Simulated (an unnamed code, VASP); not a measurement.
# Rb2MgCl4: results and run times by method

The system is a crystal of composition Rb2MgCl4. A relaxation of cell and atoms at the r²SCAN+rVV10 level (7 atoms, 6×6×4 k mesh) took 1.9 min in the unnamed code, on 4 threads of an Arm Neoverse V1.

Starting cell: 7 atoms, space group C2/m, edges of 6.718, 6.718 and 8.296 Å, angles of 114.7°, 114.7° and 33.9°, 26.83 Å³ per atom. Relaxation of cell and atoms, computed with the unnamed code. Settings: plane waves to 500 eV with PAW; a 6×6×4 k mesh; no spin polarisation. r²SCAN+rVV10 took 1.9 min on 4 threads of an Arm Neoverse V1. Result: relaxed volume 26.59 Å³/atom, gap 5.59 eV.

Starting cell: 7 atoms, space group P1, edges of 6.616, 6.731 and 8.232 Å, angles of 115.5°, 115.4° and 34.2°, 26.28 Å³ per atom. Relaxation of cell and atoms, run with VASP 6.6.1. Settings: plane waves to 600 eV with PAW (Cl, Mg, Rb_sv); a 6×6×2 k mesh; no spin polarisation; PBEsol. Result: relaxed volume 26.77 Å³/atom, gap 4.76 eV.

The r²SCAN+rVV10 run was launched with `dft run input.yaml --threads 4 --pin off --max-ram 4608MiB --backend cpu --events-out ev --progress --plain --runs-dir out`.

Times are wall-clock times, each measured once on a host shared with other jobs, which makes it rough. The times of the unnamed code are those of a development build of December 2026. Gaps are read on the k mesh, which can miss the band edges. Results belong to these settings; their convergence is not shown here.
